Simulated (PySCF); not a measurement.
How long does B3LYP take for C5H9BrO2?

C5H9BrO2 (SMILES O=C(O)CCCCBr) has 17 atoms, and is taken here as neutral and with spin multiplicity 1. A run at the B3LYP/aug-pcseg-1 level (278 basis functions) took 37 s in PySCF, on 1 thread of an Arm Neoverse V2. Every run below took under a minute.

Neighbour distances include: C–Br 1.95 Å, C–O 1.20 to 1.34 Å, C–C 1.51 to 1.53 Å, O–H 0.97 Å. Single points, computed with PySCF 2.14.0 (with in-house routines). Settings: density fitting. Hardware for each run: 1 thread of an Arm Neoverse V2.

Method        Basis                        Energy (hartree)  HOMO–LUMO gap (eV)  Dipole (D)  Wall time  Notes
B3LYP         aug-pcseg-1 (278 functions)  −2920.28176       7.01                3.24        37 s
HSE06         def2-SVP (175 functions)     −2919.33911       7.09                3.05        22 s
ωB97X-D3(BJ)  aug-cc-pVDZ (278 functions)  −2920.66914       11.32               4.05        32 s       continuum solvent, chloroform

No ratio to B3LYP/aug-pcseg-1 is drawn for HSE06/def2-SVP or ωB97X-D3(BJ)/aug-cc-pVDZ, since the runs differ in settings.

Each time is the wall time of a single run on a shared host, where other jobs can slow it. Results belong to these settings; their convergence is not shown here.
